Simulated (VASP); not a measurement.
# Ir: results and run times by method

The system is a slab of composition Ir. A run at the r²SCAN level (1 atom, 8×8×1 k mesh) needed 3.7 min in VASP, with 1 MPI rank on an Intel Xeon Platinum 8488C (Sapphire Rapids). Every run below took under five minutes.

Cell: 1 atom, edges of 2.709, 2.709 and 16.000 Å, angles of 90°, 90° and 60°. Single point, run with VASP 6.6.1. Settings: plane waves to 400 eV with PAW (Ir); an 8×8×1 k mesh; no spin polarisation. PBE took 7.3 s with 1 MPI rank on an Intel Xeon Platinum 8481C (Sapphire Rapids). Result: no gap.

Another structure of this composition: 1 atom, edges of 3.288, 3.288 and 14.000 Å, angles of 90°, 90° and 120°. Single point with populations, computed with VASP 6.6.1. Settings: plane waves to 520 eV with PAW (Ir); an 8×8×1 k mesh; spin-polarised; total moment held. r²SCAN took 3.7 min with 1 MPI rank on an Intel Xeon Platinum 8488C (Sapphire Rapids). Result: net moment 2.04 μB.

The time of r²SCAN includes a first step with PBE, which took 31 s.

Each step of the r²SCAN run was launched with `mpirun -np 1 vasp_std > vasp.out`.

Each time is the wall time of a single run on a host shared with other jobs, which makes it rough. Results belong to these settings; their convergence is not shown here.
